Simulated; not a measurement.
# Timings for CH7GeN: LDA, CCSD(T) and more

CH7GeN (SMILES N[CH2][GeH3]) has 10 atoms, and is taken here as neutral and with spin multiplicity 1. A run at the CCSD(T)/def2-TZVPP level (208 basis functions) took 76 s, on 2 threads of an Intel Xeon Platinum 8488C (Sapphire Rapids). Every run below took under five minutes.

Neighbour distances include: Ge–C 1.97 Å, C–N 1.45 Å, Ge–H 1.54 Å, N–H 1.01 Å. Single points, run with an electronic-structure code. Each one ran with 2 threads of an Intel Xeon Platinum 8488C (Sapphire Rapids).

| Method | Basis | Energy (hartree) | Correlation energy (hartree) | HOMO–LUMO gap (eV) | Dipole (D) | Wall time | Notes |
| --- | --- | --- | --- | --- | --- | --- | --- |
| LDA | def2-TZVPP (208 functions) | −2170.06329 | – | 5.29 | – | 1.3 s |  |
| BLYP-D4 | def2-TZVPP (208 functions) | −2174.10539 | – | 5.29 | – | 2.1 s |  |
| B97M-V | def2-TZVPP (208 functions) | −2173.69455 | – | 6.01 | – | 8.0 s |  |
| r²SCAN-D4 | def2-TZVPP (208 functions) | −2174.02274 | – | 6.25 | 1.62 | 4.6 s | also forces |
| HSE06-D4 | def2-TZVPP (208 functions) | −2173.71031 | – | 6.86 | – | 3.0 s |  |
| LC-ωPBE | def2-TZVPP (208 functions) | −2173.76724 | – | 12.51 | – | 2.5 s |  |
| PBE0-D4 | def2-TZVPP (208 functions) | −2173.71618 | – | 7.63 | – | 2.5 s |  |
| B2PLYP | def2-TZVPP (208 functions) | −2173.63369 | – | – | – | 5.0 s | 11 frozen orbitals |
| MP2 | def2-QZVPP (413 functions) | −2172.77753 | −0.95408 | – | – | 22 s | 11 frozen orbitals |
| RPA@PBE | def2-TZVPP (208 functions) | −2172.82276 | −1.09430 | – | – | 4.8 s | 11 frozen orbitals |
| CCSD(T) | def2-TZVPP (208 functions) | −2172.49727 | −0.72090 | – | – | 76 s | 11 frozen orbitals |

With matching settings and hardware, B2PLYP/def2-TZVPP took about 3.9 times as long as LDA/def2-TZVPP, RPA@PBE/def2-TZVPP about 3.7 times and CCSD(T)/def2-TZVPP about 58 times. No ratio to LDA/def2-TZVPP is drawn for r²SCAN-D4/def2-TZVPP or MP2/def2-QZVPP, since the runs differ in settings.

The CCSD(T)/def2-TZVPP run was launched with `dft run in.yaml --threads 2 --pin off --events-out ev --progress --plain --max-ram 4352MiB`.

Times are wall-clock times, each measured once on a host shared with other jobs, which makes it rough. The program was a development build of December 2026, and later builds may differ in speed. Unless noted, its times include a search for a lower state from other starts. The results hold for the settings shown, and need not be converged.
